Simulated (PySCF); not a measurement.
# C6H6F2O at 2 levels of theory: results, times and hardware

C6H6F2O (SMILES FC(F)C1=CCC=CO1) has 15 atoms, and is taken here as neutral and with spin multiplicity 1. A TDDFT calculation at the PBE0/def2-SVPD level (237 basis functions) took 47 s in PySCF, on 1 thread of an Arm Neoverse V1. Every run below took under a minute.

Neighbour distances: C–F 1.36 Å, C–O 1.37 Å, C–C 1.32 to 1.51 Å, C–H 1.08 to 1.10 Å. TDDFT calculations with polarisability, run with PySCF 2.14.0 (with in-house routines). Settings: density fitting.
- HSE06 (6-31G, 93 functions; 1 singlet and 2 triplets; Tamm–Dancoff; continuum solvent, benzene): 9.3 s on 1 thread of an Intel Xeon 6975P-C (Granite Rapids); lowest singlet excitation 5.10 eV, HOMO–LUMO gap 5.28 eV
- PBE0 (def2-SVPD, 237 functions; 6 singlets and 2 triplets): 47 s on 1 thread of an Arm Neoverse V1; lowest singlet excitation 4.79 eV, HOMO–LUMO gap 5.94 eV

No cost ratio is given, since the runs differ in hardware and settings.

Times are wall-clock times, each measured once on a shared host, where other jobs can slow it. Results belong to these settings; their convergence is not shown here.
